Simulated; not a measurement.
Timings for C2H8GaSi: r²SCAN, CCSD(T) and more

C2H8GaSi (SMILES C[SiH2][Ga][CH3]) has 12 atoms, and is taken here as neutral and with spin multiplicity 2. A run at the CCSD(T)/def2-SVP level (118 basis functions) finished in 50 s, on 2 threads of an Intel Xeon Platinum 8488C (Sapphire Rapids). Every run below took under a minute.

Neighbour distances include: Ga–Si 2.45 Å, Ga–C 2.00 Å, Si–C 1.89 Å, Si–H 1.50 Å. Single points, computed with an electronic-structure code. Settings: unrestricted. Each one ran with 2 threads of an Intel Xeon Platinum 8488C (Sapphire Rapids).

Method   Basis                       Energy (hartree)  Correlation energy (hartree)  Dipole (D)  Wall time  Notes
PBE0     def2-TZVPD (243 functions)  −2294.90604       –                             1.18        20 s       also forces
MP2      def2-TZVPP (264 functions)  −2293.28873       −0.69249                      –           19 s       16 frozen orbitals
CCSD(T)  def2-SVP (118 functions)    −2292.81330       −0.65632                      –           50 s       16 frozen orbitals

No ratio to PBE0/def2-TZVPD is drawn for MP2/def2-TZVPP or CCSD(T)/def2-SVP, since the runs differ in settings.

Another geometry was used too. Neighbour distances include: Ga–Si 2.65 Å, Ga–C 2.15 Å, Si–C 1.92 Å, Si–H 1.48 Å. Single point, run with an electronic-structure code. Settings: def2-SVP (118 functions); unrestricted; no search from other starts. r²SCAN-D4 took 4.8 s on 2 threads of an Intel Xeon Platinum 8488C (Sapphire Rapids). Result: energy −2294.84256 hartree.

The CCSD(T)/def2-SVP run was launched with:
    dft run input.yaml --threads 2 --pin off --max-ram 4350MiB --events-out events.jsonl --progress --plain --runs-dir runs

Each time is the wall time of a single run on a shared host, where other jobs can slow it. The program was a development build of December 2026, and later builds may differ in speed. Unless noted, its times include a search for a lower state from other starts. Results belong to these settings; their convergence is not shown here.
